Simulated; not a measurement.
SiH2OCl2 at 11 levels of theory: results, times and hardware

SiH2OCl2 has 6 atoms, and is taken here as neutral and with spin multiplicity 1. A run at the CCSD(T)/def2-QZVPP level (327 basis functions) finished in 45 s, on one NVIDIA H100 GPU and 5 threads of an AMD EPYC 7R13 (Zen 3). Every run below took under a minute.

Neighbour distances: Si–Cl 2.04 Å, Si–O 1.62 Å, Si–H 1.47 Å, O–H 0.96 Å. Single points, run with an electronic-structure code. Each run used 2 threads of an Arm Neoverse V2.

Method     Basis                       Energy (hartree)  Correlation energy (hartree)  HOMO–LUMO gap (eV)  Wall time  Notes
LDA        def2-TZVPP (185 functions)  −1281.87764       –                             –                   1.0 s
PBE-D4     def2-TZVPP (185 functions)  −1285.95045       –                             –                   1.7 s
B97M-V     def2-TZVPP (185 functions)  −1286.21816       –                             –                   7.5 s
r²SCAN-D4  def2-TZVPP (185 functions)  −1286.43356       –                             –                   3.7 s
B3LYP-D4   def2-TZVPP (185 functions)  −1286.61092       –                             –                   2.2 s
PBE0-D4    def2-TZVPP (185 functions)  −1286.05347       –                             9.58                2.5 s
ωB97M-V    def2-TZVPP (185 functions)  −1286.46935       –                             –                   7.5 s
B2PLYP     def2-TZVPP (185 functions)  −1286.12763       –                             –                   3.9 s      16 frozen orbitals
MP2        def2-QZVPP (327 functions)  −1285.04221       −0.80419                      –                   11 s       16 frozen orbitals
RPA@PBE    def2-TZVPP (185 functions)  −1285.33443       −1.18635                      –                   3.3 s      16 frozen orbitals
CCSD(T)    def2-TZVPP (185 functions)  −1285.00484       −0.80542                      –                   39 s       16 frozen orbitals

With matching settings and hardware, B2PLYP/def2-TZVPP took about 2.3 times as long as PBE-D4/def2-TZVPP, RPA@PBE/def2-TZVPP about 1.9 times and CCSD(T)/def2-TZVPP about 23 times. No ratio to PBE-D4/def2-TZVPP is drawn for MP2/def2-QZVPP, since the runs differ in settings.

Neighbour distances at the start: Si–Cl 2.04 to 2.06 Å, Si–O 1.61 Å, Si–H 1.47 Å, O–H 0.98 Å. Geometry optimisation, run with an electronic-structure code. Settings: def2-TZVP (154 functions). PBE0-D4 took 37 s on one NVIDIA H100 GPU and 5 threads of an AMD EPYC 7R13 (Zen 3). Result: energy −1286.05155 hartree, dipole 1.07 D.

Neighbour distances: Si–Cl 2.04 Å, Si–O 1.62 Å, Si–H 1.47 Å, O–H 0.96 Å. The geometry need not be a minimum. Single points, run with an electronic-structure code.

Method   Basis                       Energy (hartree)  Correlation energy (hartree)  Wall time  Hardware                                            Notes
PBE-D4   def2-TZVPP (185 functions)  −1285.95045       –                             1.0 s      5 threads, AMD EPYC 7R13 (Zen 3)
CCSD(T)  def2-QZVPP (327 functions)  −1285.11306       −0.87503                      45 s       1 × NVIDIA H100 + 5 threads, AMD EPYC 7R13 (Zen 3)  16 frozen orbitals

No cost ratio is given, since the runs differ in hardware and settings.

The CCSD(T)/def2-QZVPP run was launched with:
    dft run in.yaml --threads 5 --pin off --events-out ev --progress --plain --max-ram 66560MiB --backend cuda --devices 0, --max-vram 37GiB

Each time is the wall time of a single run on a host shared with other jobs, which makes it rough. Other jobs may have used the GPU too. The program was a development build of December 2026, and later builds may differ in speed. Unless noted, its times include a search for a lower state from other starts. Results belong to these settings; their convergence is not shown here.
